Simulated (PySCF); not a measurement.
# The cost of calculations on C2EuN2S2

C2EuN2S2 has 7 atoms, and is taken here with a charge of +1 and with spin multiplicity 1. A run at the ωB97X level (125 basis functions) took 11 s in PySCF, on 2 threads of an Arm Neoverse V1, building on an earlier run.

Neighbour distances: Eu–N 2.11 Å, Eu–C 3.32 Å, C–S 1.55 Å, C–N 1.22 Å. Single points with forces, run with PySCF 2.14.0. Settings: Eu lcecp-1-SVP with ECP52, N def2-SVP, C def2-SVP, S def2-SVP (125 functions); density fitting; 6 f electrons in the core, outside the multiplicity; started from an earlier run. Each run used 2 threads of an Arm Neoverse V1.

| Method | Energy (hartree) | HOMO–LUMO gap (eV) | Wall time |
| --- | --- | --- | --- |
| BP86 | −1017.03812 | 2.48 | 8.6 s |
| ωB97X | −1016.80320 | 7.89 | 11 s |

No cost ratio is given, because of a start from an earlier run.

The ωB97X run was launched with `OMP_NUM_THREADS=2 python run.py`.

Times are wall-clock times, each measured once on a host shared with other jobs, which makes it rough. The results hold for the settings shown, and need not be converged.
